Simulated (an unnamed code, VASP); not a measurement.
The cost of calculations on Be12

The system is a slab of composition Be12. A run at the r²SCAN level (12 atoms, 14×9×1 k mesh) took 13 s in the unnamed code, on 2 threads of an Intel Xeon at 2.3 GHz.

Starting cell: 12 atoms, edges of 2.258, 3.552 and 26.428 Å, angles of 90°. Relaxation of the atoms, run with VASP 6.6.1. Settings: plane waves to 520 eV with PAW (Be); a 14×9×1 k mesh; no spin polarisation; PBEsol. Result: no gap.

Another structure of this composition: 12 atoms, edges of 2.264, 3.562 and 26.459 Å, angles of 90°. Single point with forces, run with the unnamed code. Settings: plane waves to 500 eV with PAW; a 14×9×1 k mesh; no spin polarisation. r²SCAN took 13 s on 2 threads of an Intel Xeon at 2.3 GHz. Result: no gap, largest force 0.469 eV/Å.

The r²SCAN run was launched with:
    dft run input.yaml --threads 2 --pin off --max-ram 4096MiB --backend cpu --events-out ev --progress --plain --runs-dir out

Times are wall-clock times, each measured once on a host shared with other jobs, which makes it rough. The unnamed code was a development build of December 2026, and later builds may differ in speed. Results belong to these settings; their convergence is not shown here.
